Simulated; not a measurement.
# The cost of calculations on K2TiCl6

The system is a crystal of composition K2TiCl6. A run at the PBE0 level (9 atoms, 4×4×4 k mesh) finished in 99 s, on 4 threads of an Arm Neoverse N1. Every run below took under five minutes.

Starting cell: 9 atoms, space group Fm-3m, edges of 6.924 Å, angles of 60°, 26.08 Å³ per atom. Relaxations of cell and atoms, computed with an electronic-structure code. Settings: a 6×6×6 k mesh; no spin polarisation.

| Method | Basis | Relaxed volume (Å³/atom) | Gap (eV) | Wall time | Hardware | Notes |
| --- | --- | --- | --- | --- | --- | --- |
| PBE | PAW, 420 eV | 27.98 | 2.11 | 43 s | 1 thread, Arm Neoverse V2 | also fields on a grid |
| r²SCAN | PAW (an earlier set), 500 eV | 26.29 | 2.39 | 60 s | 4 threads, Arm Neoverse N1 |  |

No ratio is drawn from the two times, since the runs differ in hardware and settings.

Another cell: 9 atoms, space group Fm-3m, edges of 6.943 Å, angles of 60°, 26.29 Å³ per atom. Single point with forces, stress, DOS, Bader charges, populations and fields on a grid, run with an electronic-structure code. Settings: plane waves to 420 eV with PAW (an earlier set); a 4×4×4 k mesh; no spin polarisation. PBE0 took 99 s on 4 threads of an Arm Neoverse N1. Result: gap 4.18 eV, pressure 0.1 GPa, largest force 0.208 eV/Å.

The PBE0 run was launched with `dft run input.yaml --threads 4 --pin off --max-ram 10240MiB --backend cpu --events-out ev --progress --plain --runs-dir out`.

Each time is the wall time of a single run on a host shared with other jobs, which makes it rough. The program was a development build of December 2026, and later builds may differ in speed. Gaps are read on the k mesh, which can miss the band edges. The results hold for the settings shown, and need not be converged.
